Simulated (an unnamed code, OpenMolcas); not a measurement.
The cost of calculations on AlSiNH8

AlSiNH8 has 11 atoms, and is taken here with a charge of +1 and with spin multiplicity 2. A run at the CCSD(T)/def2-SVP level (90 basis functions) needed 69 s in the unnamed code, on 1 thread of an Intel Xeon Platinum 8488C (Sapphire Rapids).

Neighbour distances include: Si–N 1.79 Å, Al–N 2.07 Å, Si–H 1.48 to 1.49 Å, Al–H 1.60 to 1.61 Å. Single points, run with the unnamed code. Settings: def2-SVP (90 functions); unrestricted. Each run used 1 thread of an Intel Xeon Platinum 8488C (Sapphire Rapids).

Method    Energy (hartree)  Correlation energy (hartree)  Wall time  Notes
BLYP      −590.89420        –                             34 s
PBE       −590.55772        –                             33 s
r²SCAN    −590.84322        –                             62 s
HF        −589.42367        –                             17 s
B3LYP     −590.97899        –                             54 s
PBE0      −590.61627        –                             73 s
ωB97M-V   −590.83013        –                             8.6 min
PBE-QIDH  −590.39946        –                             35 s       11 frozen orbitals
MP2       −589.76964        −0.34598                      15 s       11 frozen orbitals
RPA@PBE0  −590.00936        −0.61770                      1.7 min    11 frozen orbitals
CCSD(T)   −589.83472        −0.41106                      69 s       11 frozen orbitals

No ratio to PBE is drawn for the higher levels, because of different settings or searches for a lower state. MP2 gives 84 % of the correlation energy of CCSD(T).

The geometry is the same as above. Single points, run with OpenMolcas 26.06. Settings: def2-SVP (90 functions). Each run used 1 thread of an Intel Xeon 6975P-C (Granite Rapids).

Method   Energy (hartree)  Notes
PBE      −590.55365        unrestricted
r²SCAN   −590.84047        unrestricted
HF       −589.42205        unrestricted
PBE0     −590.61627        unrestricted
CCSD(T)  −589.83383        11 frozen orbitals; restricted open-shell

The CCSD(T) (unnamed code) run was launched with:
    dft run run.yaml --threads 1 --pin off --max-ram 3480MiB --events-out events.jsonl --progress --plain --runs-dir runs

Times are wall-clock times, each measured once on a shared host, where other jobs can slow it. The times of the unnamed code are those of a development build of December 2026. Unless noted, its times include a search for a lower state from other starts. The results hold for the settings shown, and need not be converged.
